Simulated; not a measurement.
# What r²SCAN and HSE06 cost for Al32P32H

The system is a supercell of composition Al32P32H with a charge of +1 per cell. A run at the HSE06 level (65 atoms, 1×1×1 shifted k mesh) took 11 s, on one NVIDIA GB200 GPU and 8 threads of an Arm Neoverse V2. Every run below took under a minute.

Cell: 65 atoms, edges of 10.940 Å, angles of 90°, 20.14 Å³ per atom. Single points with forces, populations and analysis of states, computed with an electronic-structure code. Settings: a 1×1×1 shifted k mesh; no spin polarisation; symmetry off. Each one ran with one NVIDIA GB200 GPU and 8 threads of an Arm Neoverse V2.

| Method | Basis | Gap (eV) | Largest force (eV/Å) | Wall time |
| --- | --- | --- | --- | --- |
| r²SCAN | PAW, 500 eV | 2.40 | 0.333 | 4.0 s |
| HSE06 | PAW, 420 eV | 2.80 | 0.396 | 11 s |

No cost ratio is given, since the runs differ in settings.

The HSE06 run was launched with `dft run in.yaml --threads 8 --pin off --max-ram 118750MiB --runs-dir r --events-out ev --progress --plain --backend cuda --devices 0, --max-vram 170GiB`.

Each time is the wall time of a single run on a host shared with other jobs, which makes it rough. Other jobs may have used the GPU too. The program was a development build of December 2026, and later builds may differ in speed. Gaps lie between the cell's highest filled and lowest empty level on the k mesh. Results belong to these settings; their convergence is not shown here.
